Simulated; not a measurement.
# The cost of calculations on CH5IOSi

CH5IOSi (SMILES [SiH3]OCI) has 9 atoms, and is taken here as neutral and with spin multiplicity 1. A run at the CCSD(T)/def2-TZVPP level (224 basis functions) needed 2.3 min, on 4 threads of an Arm Neoverse V1. Every run below took under five minutes.

Neighbour distances include: C–I 2.19 Å, Si–O 1.66 Å, C–O 1.36 Å, Si–H 1.48 to 1.49 Å. Single points, run with an electronic-structure code. Settings: core potential. Each one ran with 4 threads of an Arm Neoverse V1.

| Method | Basis | Energy (hartree) | Correlation energy (hartree) | HOMO–LUMO gap (eV) | Dipole (D) | Wall time | Notes |
| --- | --- | --- | --- | --- | --- | --- | --- |
| PBE-D4 | def2-TZVPP (224 functions) | −703.32148 | – | 4.27 | 1.61 | 2.2 s | also forces |
| r²SCAN-D4 | def2-TZVPP (224 functions) | −703.64589 | – | 4.75 | 1.71 | 4.4 s | also forces |
| B3LYP-D4 | def2-TZVPP (224 functions) | −703.75220 | – | 5.83 | 1.60 | 3.9 s | also forces |
| PBE0-D4 | def2-TZVPP (224 functions) | −703.38149 | – | 6.33 | – | 2.7 s |  |
| ωB97X-V | def2-TZVPP (224 functions) | −703.52212 | – | 10.71 | – | 7.0 s |  |
| B2PLYP | def2-TZVPP (224 functions) | −703.24277 | – | – | – | 4.9 s | 11 frozen orbitals |
| MP2 | def2-QZVPP (416 functions) | −702.58000 | −1.24513 | – | – | 16 s | 11 frozen orbitals |
| CCSD(T) | def2-TZVPP (224 functions) | −702.38563 | −1.06696 | – | – | 2.3 min | 11 frozen orbitals |

At the same numerical settings on the same kind of machine, r²SCAN-D4/def2-TZVPP took about 2.0 times as long as PBE-D4/def2-TZVPP, and B3LYP-D4/def2-TZVPP about 1.7 times. No ratio to PBE-D4/def2-TZVPP is drawn for the other higher levels, since the runs differ in settings.

The CCSD(T)/def2-TZVPP run was launched with `dft run in.yaml --threads 4 --pin off --events-out ev --progress --plain --max-ram 10444MiB`.

Each time is the wall time of a single run on a host shared with other jobs, which makes it rough. The program was a development build of December 2026, and later builds may differ in speed. Unless noted, its times include a search for a lower state from other starts. Results belong to these settings; their convergence is not shown here.
